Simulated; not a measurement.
# CH3ClO2Si: results and run times by method

CH3ClO2Si has 8 atoms, and is taken here with a charge of +1 and with spin multiplicity 2. A run at the B3LYP5/def2-SVPD level (141 basis functions) needed 51 s, on 2 threads of an Arm Neoverse V1. Every run below took under a minute.

Neighbour distances include: C–Cl 1.79 Å, Si–O 1.67 Å, Si–C 2.15 Å, C–O 1.40 Å. Single points, run with an electronic-structure code. Settings: restricted open-shell. Each one ran with 2 threads of an Arm Neoverse V1.
- PBEsol-D3(BJ)-ATM (cc-pVTZ, 200 functions; also forces): 50 s; energy −937.40526 hartree
- B3LYP5 (def2-SVPD, 141 functions): 51 s; energy −939.14628 hartree

No ratio is drawn from the two times, since the runs differ in settings.

The B3LYP5/def2-SVPD run was launched with `dft run in.yaml --threads 2 --pin off --events-out ev --progress --plain --max-ram 4352MiB`.

Each time is the wall time of a single run on a host shared with other jobs, which makes it rough. The program was a development build of December 2026, and later builds may differ in speed. Unless noted, its times include a search for a lower state from other starts. The results hold for the settings shown, and need not be converged.
